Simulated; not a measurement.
# The cost of calculations on Cd32NTe31

The system is a supercell of composition Cd32NTe31 with a charge of +1 per cell. A run at the HSE06 level (64 atoms, 1×1×1 shifted k mesh) took 4.8 min, on one NVIDIA GB300 GPU and 8 threads of an Arm Neoverse V2. Every run below took under five minutes.

Cell: 64 atoms, edges of 12.979 Å, angles of 90°, 34.16 Å³ per atom. Single point with forces, populations and analysis of states, computed with an electronic-structure code. Settings: plane waves to 420 eV with PAW; a 1×1×1 shifted k mesh; spin-polarised; symmetry off. HSE06 took 4.8 min on one NVIDIA GB300 GPU and 8 threads of an Arm Neoverse V2. Result: gap 0.19 eV, largest force 0.041 eV/Å, net moment 2.00 μB.

At one k point in this cell, the results of HSE06 may be off.

Starting cell: 64 atoms, edges of 12.979 Å, angles of 90°, 34.16 Å³ per atom. Its atoms' positions may differ from those above. Relaxation of the atoms, run with an electronic-structure code. Further output: populations. Settings: plane waves to 420 eV with PAW; a 1×1×1 shifted k mesh; spin-polarised; symmetry off. PBEsol took 40 s on one NVIDIA GB300 GPU and 8 threads of an Arm Neoverse V2. Result: gap 0.03 eV, net moment 1.28 μB.

The HSE06 run was launched with `dft run in.yaml --threads 8 --pin off --max-ram 118750MiB --runs-dir r --events-out ev --progress --plain --backend cuda --devices 0,`.

Each time is the wall time of a single run on a shared host, where other jobs can slow it. Other jobs may have used the GPU too. The program was a development build of December 2026, and later builds may differ in speed. With spin, its times can include a search for a lower state. Gaps lie between the cell's highest filled and lowest empty level on the k mesh. Results belong to these settings; their convergence is not shown here.
